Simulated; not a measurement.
What PBE0 and CCSD(T) cost for CH2KLiN

CH2KLiN (SMILES [LiH-][N+]#[C][KH-]) has 6 atoms, and is taken here with a charge of −1 and with spin multiplicity 1. A run at the CCSD(T)/def2-SVPD level (95 basis functions) took 5.1 s, on 1 thread of an Arm Neoverse V1. Every run below took under ten seconds.

Neighbour distances include: K–C 2.85 Å, C–N 1.17 Å, Li–N 1.92 Å, K–H 2.41 Å. Single points, computed with an electronic-structure code. Each run used 1 thread of an Arm Neoverse V1.

Method   Basis                        Energy (hartree)  Correlation energy (hartree)  HOMO–LUMO gap (eV)  Wall time  Notes
PBE0     def2-TZVPD (145 functions)   −701.25416        –                             3.66                5.4 s      also forces
MP2      def2-TZVPPD (166 functions)  −700.72713        −0.58689                      –                   3.9 s      7 frozen orbitals
CCSD(T)  def2-SVPD (95 functions)     −700.38803        −0.43884                      –                   5.1 s      7 frozen orbitals

No ratio to PBE0/def2-TZVPD is drawn for MP2/def2-TZVPPD or CCSD(T)/def2-SVPD, since the runs differ in settings.

The CCSD(T)/def2-SVPD run was launched with:
    dft run input.yaml --threads 1 --pin off --max-ram 2610MiB --events-out events.jsonl --progress --plain --runs-dir runs

Each time is the wall time of a single run on a shared host, where other jobs can slow it. The program was a development build of December 2026, and later builds may differ in speed. Unless noted, its times include a search for a lower state from other starts. Results belong to these settings; their convergence is not shown here.
